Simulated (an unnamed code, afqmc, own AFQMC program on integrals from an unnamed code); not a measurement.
# How long does AFQMC/CISD take for InBrCl?

InBrCl has 3 atoms, and is taken here as neutral and with spin multiplicity 2. A run at the AFQMC/CISD/def2-TZVP level (135 basis functions) finished in 4.1 min in afqmc, on one NVIDIA H100 GPU and 2 threads of an AMD EPYC 7R13 (Zen 3), building on an earlier run.

Neighbour distances: In–Br 2.53 Å, In–Cl 2.38 Å. Single points, computed with the unnamed code. Settings: unrestricted; core potential.

| Method | Basis | Energy (hartree) | Correlation energy (hartree) | Notes |
| --- | --- | --- | --- | --- |
| PBE | def2-TZVP (135 functions) | −3224.02846 | – |  |
| r²SCAN | def2-TZVP (135 functions) | −3224.62688 | – |  |
| B3LYP | def2-TZVP (135 functions) | −3224.70967 | – |  |
| PBE0 | def2-TZVP (135 functions) | −3224.15060 | – |  |
| ωB97M-V | def2-TZVP (135 functions) | −3224.37936 | – |  |
| B2PLYP | def2-TZVP (135 functions) | −3223.76928 | – | 28 frozen orbitals |
| CCSD(T) | def2-TZVPP (140 functions) | −3221.69344 | −0.44130 | 28 frozen orbitals |
| CCSD(T) | def2-QZVPP (241 functions) | −3221.79940 | −0.48410 | 28 frozen orbitals |

No ratio to PBE/def2-TZVP is drawn for the higher levels, because of different hardware or settings or searches for a lower state.

The geometry is the same as above. Single point, computed with afqmc (an in-house AFQMC program). Settings: def2-TZVP (135 functions); unrestricted; 17 correlated electrons; integrals made beforehand. AFQMC/CISD (phaseless, with the CISD trial state; statistical error 0.29 millihartree; time includes a release of the constraint) took 4.1 min on one NVIDIA H100 GPU and 2 threads of an AMD EPYC 7R13 (Zen 3). Result: energy −3221.69253 hartree.

Neighbour distances at the start: In–Br 2.49 Å, In–Cl 2.29 Å. Geometry optimisation, run with the unnamed code. Settings: def2-SVP (76 functions); unrestricted; core potential; PBE0. Result: energy −3223.67191 hartree, dipole 2.46 D.

The AFQMC/CISD/def2-TZVP run was launched with `afqmc ham --method phaseless --trial cisd --walkers 1200 --populations 20 --least-time 60 --time-step 0.005 --steps-per-block 50 --equilibration-blocks 28 --max-blocks 4000 --target-error 0.00024 --factor-cut 1e-05 --start spin_pure --seed 7587 --release-times 0.24,0.51,0.99,1.5 --release-step 0.03 --release-every 4 --taylor-order 6`.

Times are wall-clock times, each measured once on a shared host, where other jobs can slow it. Other jobs may have used the GPU too. The unnamed code was a development build of December 2026. Results belong to these settings; their convergence is not shown here.
